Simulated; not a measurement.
# CH6BClSSi at 8 levels of theory: results, times and hardware

CH6BClSSi (SMILES BS[SiH](C)Cl) has 11 atoms, and is taken here as neutral and with spin multiplicity 1. A run at the CCSD(T)/def2-TZVPP level (272 basis functions) finished in 2.4 min, on 4 threads of an Arm Neoverse V2. Every run below took under five minutes.

Neighbour distances include: Si–Cl 2.06 Å, Si–S 2.15 Å, B–S 1.77 Å, Si–C 1.85 Å. Single points, run with an electronic-structure code. Each one ran with 4 threads of an Arm Neoverse V2.

| Method | Basis | Energy (hartree) | Correlation energy (hartree) | HOMO–LUMO gap (eV) | Dipole (D) | Wall time | Notes |
| --- | --- | --- | --- | --- | --- | --- | --- |
| PBE-D4 | def2-TZVPP (272 functions) | −1214.00890 | – | 4.62 | 1.73 | 2.6 s | also forces |
| r²SCAN-D4 | def2-TZVPP (272 functions) | −1214.49274 | – | 5.18 | 1.85 | 5.0 s | also forces |
| B3LYP-D4 | def2-TZVPP (272 functions) | −1214.69481 | – | 6.28 | 1.80 | 5.5 s | also forces |
| PBE0-D4 | def2-TZVPP (272 functions) | −1214.12521 | – | 6.70 | – | 3.5 s |  |
| ωB97X-V | def2-TZVPP (272 functions) | −1214.42680 | – | 11.15 | – | 8.5 s |  |
| B2PLYP | def2-TZVPP (272 functions) | −1214.17041 | – | – | – | 6.0 s | 17 frozen orbitals |
| MP2 | def2-QZVPP (504 functions) | −1213.04431 | −0.82884 | – | – | 21 s | 17 frozen orbitals |
| CCSD(T) | def2-TZVPP (272 functions) | −1213.04771 | −0.86814 | – | – | 2.4 min | 17 frozen orbitals |

On like hardware and at like settings, r²SCAN-D4/def2-TZVPP took about 1.9 times as long as PBE-D4/def2-TZVPP, and B3LYP-D4/def2-TZVPP about 2.1 times. No ratio to PBE-D4/def2-TZVPP is drawn for the other higher levels, since the runs differ in settings.

The CCSD(T)/def2-TZVPP run was launched with `dft run in.yaml --threads 4 --pin off --events-out ev --progress --plain --max-ram 10444MiB`.

Times are wall-clock times, each measured once on a host shared with other jobs, which makes it rough. The times of the program are those of a development build of December 2026. Unless noted, its times include a search for a lower state from other starts. The results hold for the settings shown, and need not be converged.
